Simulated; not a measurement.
# Timings for C2H7ClGaN: MP2 and CCSD(T)

C2H7ClGaN (SMILES [CH3][Ga]([NH2])[CH2]Cl) has 12 atoms, and is taken here as neutral and with spin multiplicity 1. A run at the CCSD(T)/def2-SVP level (127 basis functions) took 8.7 s, on 2 threads of an Intel Xeon 6975P-C (Granite Rapids). Every run below took under ten seconds.

Neighbour distances include: Ga–N 1.82 Å, Ga–C 1.97 to 1.99 Å, C–Cl 1.83 Å, N–H 1.01 Å. Single points, run with an electronic-structure code. Each run used 2 threads of an Intel Xeon 6975P-C (Granite Rapids).
- MP2 (def2-TZVPP, 281 functions; 17 frozen orbitals): 5.4 s; energy −2518.09097 hartree, correlation energy −0.99105 hartree
- CCSD(T) (def2-SVP, 127 functions; 17 frozen orbitals): 8.7 s; energy −2517.41326 hartree, correlation energy −0.87696 hartree

No cost ratio is given, since the runs differ in settings.

The CCSD(T)/def2-SVP run was launched with `dft run input.yaml --threads 2 --pin off --max-ram 5220MiB --events-out events.jsonl --progress --plain --runs-dir runs`.

Times are wall-clock times, each measured once on a shared host, where other jobs can slow it. The program was a development build of December 2026, and later builds may differ in speed. Unless noted, its times include a search for a lower state from other starts. The results hold for the settings shown, and need not be converged.
